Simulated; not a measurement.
# What PBE and r²SCAN cost for K2TiTe3O12

The system is a crystal of composition K2TiTe3O12. A run at the r²SCAN level (18 atoms, 4×4×4 k mesh) finished in 4.0 min, on 1 thread of an Arm Neoverse V1.

Cell: 18 atoms, space group C2, edges of 7.216, 7.216 and 7.217 Å, angles of 119.7°, 119.7° and 60.4°, 14.88 Å³ per atom. Single points with forces, stress, populations, fields on a grid and field gradients, run with an electronic-structure code. Settings: a 4×4×4 k mesh; no spin polarisation. Each run used 1 thread of an Arm Neoverse V1.

| Method | Basis | Gap (eV) | Pressure (GPa) | Largest force (eV/Å) | Wall time |
| --- | --- | --- | --- | --- | --- |
| PBE | PAW, 420 eV | 1.56 | 0.1 | 0.120 | 1.8 min |
| r²SCAN | PAW, 500 eV | 2.03 | −5.6 | 0.528 | 4.0 min |

No cost ratio is given, since the runs differ in settings.

The r²SCAN run was launched with `dft run input.yaml --threads 1 --pin off --max-ram 2560MiB --backend cpu --events-out ev --progress --plain --runs-dir out`.

Times are wall-clock times, each measured once on a shared host, where other jobs can slow it. The program was a development build of December 2026, and later builds may differ in speed. Gaps are read on the k mesh, which can miss the band edges. Results belong to these settings; their convergence is not shown here.
